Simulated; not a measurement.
# K2PtI6: results and run times by method

The system is a crystal of composition K2PtI6. A run at the HSE06 level (18 atoms, 2×2×2 k mesh) finished in 90 s, on one NVIDIA H100 GPU and 4 threads of an AMD EPYC 7R13 (Zen 3). Every run below took under five minutes.

Cell: 18 atoms, space group P4/mnc, edges of 7.658, 7.658 and 11.941 Å, angles of 90°, 38.90 Å³ per atom. Single points with forces, stress and bands on a path, computed with an electronic-structure code. Settings: no spin polarisation. Each one ran with one NVIDIA H100 GPU and 4 threads of an AMD EPYC 7R13 (Zen 3).

| Method | Basis | k mesh | Gap (eV) | Pressure (GPa) | Largest force (eV/Å) | Wall time |
| --- | --- | --- | --- | --- | --- | --- |
| PBE | PAW, 420 eV | 4×4×2 | 0.88 | 0.6 | 0.117 | 12 s |
| r²SCAN | PAW, 500 eV | 4×4×2 | 1.07 | 0.0 | 0.001 | 9.8 s |
| HSE06 | PAW, 420 eV | 2×2×2 | 1.56 | −0.3 | 0.249 | 90 s |
| PBE0 | PAW, 420 eV | 2×2×2 | 2.22 | −0.3 | 0.254 | 2.0 min |

No ratio to PBE is drawn for r²SCAN, HSE06 or PBE0, since the runs differ in settings.

Starting cell: 18 atoms, space group P4/mnc, edges of 7.728, 7.728 and 12.124 Å, angles of 90°, 40.23 Å³ per atom. Relaxation of cell and atoms, run with an electronic-structure code. Further output: fields on a grid. Settings: plane waves to 500 eV with PAW; a 4×4×2 k mesh; no spin polarisation. r²SCAN took 24 s on one NVIDIA H100 GPU and 4 threads of an AMD EPYC 7R13 (Zen 3). Result: relaxed volume 38.90 Å³/atom, gap 1.07 eV.

Times are wall-clock times, each measured once on a shared host, where other jobs can slow it. Other jobs may have used the GPU too. The program was a development build of December 2026, and later builds may differ in speed. Gaps are read on the k mesh, which can miss the band edges. The results hold for the settings shown, and need not be converged.
